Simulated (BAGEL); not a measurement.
# Si2H4OCl: results and run times by method

Si2H4OCl (SMILES [SiH3]O[SiH-]Cl) has 8 atoms, and is taken here with a charge of −1 and with spin multiplicity 1. A run at the B3LYP/6-31G* level (76 basis functions) needed 9.0 s in BAGEL, on 1 thread of an Arm Neoverse V2.

Neighbour distances: Si–Cl 2.25 Å, Si–O 1.57 to 1.71 Å, Si–H 1.47 to 1.49 Å. Single points, computed with BAGEL 1.2.2. Settings: 6-31G* (76 functions); density fitting with qzvpp-jkfit. Hardware for each run: 1 thread of an Arm Neoverse V2.
- HF: 1.9 s; energy −1114.62144 hartree, HOMO–LUMO gap 10.39 eV
- B3LYP: 9.0 s; energy −1116.93861 hartree, HOMO–LUMO gap 4.62 eV
- PBE0: 8.4 s; energy −1116.40188 hartree, HOMO–LUMO gap 4.99 eV

No ratio to HF is drawn for B3LYP or PBE0, because of a very short run.

The B3LYP run was launched with `BAGEL_NUM_THREADS=1 BAGEL dft.json > dft.out`.

Each time is the wall time of a single run on a shared host, where other jobs can slow it. Results belong to these settings; their convergence is not shown here.
